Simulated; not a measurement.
# Timings for C6H16O4V: PBE, RPA@PBE and more

C6H16O4V has 27 atoms, and is taken here as neutral and with spin multiplicity 2. A run at the RPA@PBE/def2-TZVP level (451 basis functions) took 7.5 s, on one NVIDIA H100 GPU and 2 threads of an AMD EPYC 7R13 (Zen 3), building on an earlier run. Every run below took under ten seconds.

Neighbour distances include: V–O 1.78 to 1.79 Å, V–C 2.84 to 2.86 Å, C–O 1.41 to 1.42 Å, C–C 1.52 to 1.53 Å. Single points, computed with an electronic-structure code. Settings: def2-TZVP (451 functions); unrestricted; no search from other starts; started from an earlier run. Hardware for each run: one NVIDIA H100 GPU and 2 threads of an AMD EPYC 7R13 (Zen 3).
- PBE-D4 (density fitting; also forces): 3.9 s; energy −1482.69336 hartree, dipole 0.31 D
- r²SCAN-D4 (density fitting): 4.8 s; energy −1483.22403 hartree
- B3LYP-D4 (density fitting): 4.9 s; energy −1483.59099 hartree
- PBE0-D4 (density fitting): 3.5 s; energy −1482.70420 hartree
- MP2 (15 frozen orbitals): 4.9 s; energy −1481.54621 hartree, correlation energy −2.41372 hartree
- RPA@PBE (15 frozen orbitals): 7.5 s; energy −1482.77763 hartree, correlation energy −3.85633 hartree

No ratio to PBE-D4 is drawn for the higher levels, since the runs differ in settings.

The RPA@PBE run was launched with `dft run in.yaml --threads 2 --pin off --events-out ev --progress --plain --max-ram 22528MiB --backend cuda --devices 0, --max-vram 18GiB`.

Each time is the wall time of a single run on a shared host, where other jobs can slow it. Other jobs may have used the GPU too. The program was a development build of December 2026, and later builds may differ in speed. The results hold for the settings shown, and need not be converged.
